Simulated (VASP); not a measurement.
# How long does r²SCAN take for Pd?

The system is a crystal of composition Pd. A relaxation of cell and atoms at the r²SCAN level (2 atoms, 8×8×8 k mesh) needed 8.7 min in VASP, with 1 MPI rank on an Intel Xeon.

Starting cell: 2 atoms, space group I4_1/amd, edges of 3.665 Å, angles of 97.4°, 97.4° and 137.8°, 15.43 Å³ per atom. Relaxations of cell and atoms, computed with VASP 6.6.1. Settings: an 8×8×8 k mesh; no spin polarisation.

| Method | Basis | Relaxed volume (Å³/atom) | Gap (eV) | Wall time | Hardware |
| --- | --- | --- | --- | --- | --- |
| PBE | PAW (Pd), 600 eV | 16.84 | none | 63 s | 1 MPI rank, Intel Xeon 6975P-C (Granite Rapids) |
| PBEsol | PAW (Pd), 500 eV | 15.98 | none | 2.8 min | 1 MPI rank, Intel Xeon Platinum 8481C (Sapphire Rapids) |
| r²SCAN | PAW (Pd), 550 eV | 16.48 | none | 8.7 min | 1 MPI rank, Intel Xeon |

No ratio to PBE is drawn for r²SCAN, since the runs differ in hardware and settings. The time of r²SCAN includes a first relaxation with PBE, which took 82 s.

Each step of the r²SCAN run was launched with `mpirun -np 1 vasp_std > vasp.out`.

Times are wall-clock times, each measured once on a host shared with other jobs, which makes it rough. Results belong to these settings; their convergence is not shown here.
